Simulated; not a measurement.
# CHLiPSb at 2 levels of theory: results, times and hardware

CHLiPSb has 5 atoms, and is taken here as neutral and with spin multiplicity 1. A run at the r²SCAN-D4/def2-SVP level (72 basis functions) finished in 5.1 s, on 1 thread of an Arm Neoverse N1.

Neighbour distances include: Sb–P 2.32 Å, C–Sb 2.22 Å, C–P 1.85 Å, Li–P 2.64 Å. Single points, computed with an electronic-structure code. Each run used 1 thread of an Arm Neoverse N1.

| Method | Basis | Energy (hartree) | Wall time | Notes |
| --- | --- | --- | --- | --- |
| r²SCAN-D4 | def2-SVP (72 functions) | −627.67060 | 5.1 s | no search from other starts; core potential |
| HF | STO-3G (47 functions) | −6633.50550 | 1.2 s |  |

No ratio is drawn from the two times, since the runs differ in settings.

The r²SCAN-D4/def2-SVP run was launched with `dft run input.yaml --threads 1 --pin off --max-ram 2610MiB --events-out events.jsonl --progress --plain --runs-dir runs`.

Times are wall-clock times, each measured once on a host shared with other jobs, which makes it rough. The program was a development build of December 2026, and later builds may differ in speed. Unless noted, its times include a search for a lower state from other starts. The results hold for the settings shown, and need not be converged.
